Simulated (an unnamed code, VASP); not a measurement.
# PbS: results and run times by method

The system is a crystal of composition PbS. A run at the G₀W₀@PBE level (2 atoms, 3×3×3 k mesh) finished in 11 min in VASP, with 1 MPI rank on an Intel Xeon 6975P-C (Granite Rapids).

Starting cell: 2 atoms, space group Pm-3m, edges of 3.654 Å, angles of 90°, 24.40 Å³ per atom. Relaxations of cell and atoms, computed with the unnamed code. Settings: no spin polarisation.

| Method | Basis | k mesh | Relaxed volume (Å³/atom) | Gap (eV) | Notes |
| --- | --- | --- | --- | --- | --- |
| PBE-D4 | PAW, 420 eV | 7×7×7 | 23.36 | none |  |
| r²SCAN | PAW, 500 eV | 7×7×7 | 24.09 | 0.30 | also fields on a grid |
| HF | PAW, 420 eV | 4×4×4 | 26.60 | 4.89 |  |
| HSE06 | PAW, 420 eV | 4×4×4 | 23.40 | none |  |
| PBEsol0 | PAW, 420 eV | 4×4×4 | 22.56 | none |  |

No ratio to PBE-D4 is drawn for r²SCAN, HSE06 or PBEsol0, since the runs differ in hardware and settings.

The cell is the same as at the start above. Single points, computed with VASP 6.6.1. Settings: no spin polarisation.

| Method | Basis | k mesh | Gap (eV) | Pressure (GPa) | Wall time | Hardware | Notes |
| --- | --- | --- | --- | --- | --- | --- | --- |
| PBE | PAW (Pb_d_GW, S_GW), 450 eV | 3×3×3 | 1.90 | −0.4 | 3.9 s | 1 MPI rank, Intel Xeon 6975P-C (Granite Rapids) |  |
| r²SCAN | PAW (Pb_d, S), 550 eV | 7×7×7 | 0.33 | −0.7 | 35 s | 1 MPI rank, Intel Xeon 6975P-C (Granite Rapids) |  |
| HF | PAW (Pb_d, S), 520 eV | 4×4×4 | none | 2.7 | 16 min | 1 MPI rank, Intel Xeon Platinum 8259CL (Cascade Lake) |  |
| B3LYP | PAW (Pb_d, S), 520 eV | 4×4×4 | none | 1.4 | 21 min | 1 MPI rank, Intel Xeon Platinum 8259CL (Cascade Lake) | also fields on a grid |
| G₀W₀@PBE | PAW (Pb_d_GW, S_GW), 450 eV | 3×3×3 | 1.96 | – | 11 min | 1 MPI rank, Intel Xeon 6975P-C (Granite Rapids) | 475 bands; screening to 200 eV; low-scaling algorithm; PRECFOCK = Fast |

No ratio to PBE is drawn for r²SCAN, B3LYP or G₀W₀@PBE, since the runs differ in hardware or settings. The 1.96 eV of G₀W₀@PBE is a quasiparticle gap; its starting point has 1.90 eV. The times of r²SCAN, HF and B3LYP include a first step with PBE, which took 9.6 s, 7.3 s and 15 s. Of the 11 min for G₀W₀@PBE, the GW step itself took 11 min.

Each step of the G₀W₀@PBE run was launched with `mpirun -np 1 vasp_std > vasp.out`.

Times are wall-clock times, each measured once on a shared host, where other jobs can slow it. Gaps are read on the k mesh, which can miss the band edges. Results belong to these settings; their convergence is not shown here.
